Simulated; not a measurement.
What r²SCAN and PBE0 cost for C5H2ClF

C5H2ClF (SMILES C#CC#CC(F)Cl) has 9 atoms, and is taken here as neutral and with spin multiplicity 3, which need not be its ground state. A run at the PBE0/def2-SVPD level (166 basis functions) finished in 68 s, on 2 threads of an Arm Neoverse N1.

Neighbour distances: C–Cl 1.82 Å, C–F 1.37 Å, C–C 1.23 to 1.45 Å, C–H 1.08 to 1.11 Å. Single point, computed with an electronic-structure code. Settings: def2-SVPD (166 functions); unrestricted. PBE0 took 68 s on 2 threads of an Arm Neoverse N1. Result: energy −750.67599 hartree.

Another geometry was used too. Neighbour distances: C–Cl 1.81 Å, C–F 1.36 Å, C–C 1.20 to 1.44 Å, C–H 1.05 to 1.10 Å. Single point, run with an electronic-structure code. Settings: def2-SVP (112 functions); unrestricted; no search from other starts. r²SCAN-D4 took 12 s on 2 threads of an Arm Neoverse N1. Result: energy −750.94229 hartree.

The PBE0/def2-SVPD run was launched with:
    dft run input.yaml --threads 2 --pin off --max-ram 4350MiB --events-out events.jsonl --progress --plain --runs-dir runs

Times are wall-clock times, each measured once on a host shared with other jobs, which makes it rough. The program was a development build of December 2026, and later builds may differ in speed. Unless noted, its times include a search for a lower state from other starts. The results hold for the settings shown, and need not be converged.
